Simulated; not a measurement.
# Mo5S10 at 2 levels of theory: results, times and hardware

The system is a slab of composition Mo5S10. A run at the r²SCAN level (15 atoms, 9×9×1 k mesh) took 45 s, on 2 threads of an AMD EPYC 7R43 (Zen 3).

Cell: 15 atoms, edges of 3.141, 3.141 and 43.276 Å, angles of 90°, 90° and 120°. Single points with forces and stress, computed with an electronic-structure code. Settings: a 9×9×1 k mesh; no spin polarisation. Each run used 2 threads of an AMD EPYC 7R43 (Zen 3).

| Method | Basis | Gap (eV) | Largest force (eV/Å) | Wall time |
| --- | --- | --- | --- | --- |
| PBEsol | PAW, 420 eV | 1.15 | 0.022 | 24 s |
| r²SCAN | PAW, 500 eV | 1.30 | 0.141 | 45 s |

No cost ratio is given, since the runs differ in settings.

The r²SCAN run was launched with `dft run input.yaml --threads 2 --pin off --max-ram 5120MiB --backend cpu --events-out ev --progress --plain --runs-dir out`.

Times are wall-clock times, each measured once on a shared host, where other jobs can slow it. The times of the program are those of a development build of December 2026. Gaps lie between the cell's highest filled and lowest empty level on the k mesh. The results hold for the settings shown, and need not be converged.
